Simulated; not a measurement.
# The cost of calculations on CH6BGaS

CH6BGaS has 10 atoms, and is taken here as neutral and with spin multiplicity 1. A run at the r²SCAN-D4/def2-SVP level (108 basis functions) finished in 3.6 s, on 2 threads of an Arm Neoverse N1. Every run below took under ten seconds.

Neighbour distances include: Ga–S 2.53 Å, C–S 1.83 Å, B–S 1.96 Å, C–H 1.09 Å. Single points, run with an electronic-structure code. Each run used 2 threads of an Arm Neoverse N1.

| Method | Basis | Energy (hartree) | Wall time | Notes |
| --- | --- | --- | --- | --- |
| r²SCAN-D4 | def2-SVP (108 functions) | −2389.12792 | 3.6 s | no search from other starts |
| HF | STO-3G (43 functions) | −2359.28492 | 2.1 s |  |

No cost ratio is given, since the runs differ in settings.

The r²SCAN-D4/def2-SVP run was launched with `dft run input.yaml --threads 2 --pin off --max-ram 4350MiB --events-out events.jsonl --progress --plain --runs-dir runs`.

Times are wall-clock times, each measured once on a host shared with other jobs, which makes it rough. The program was a development build of December 2026, and later builds may differ in speed. Unless noted, its times include a search for a lower state from other starts. The results hold for the settings shown, and need not be converged.
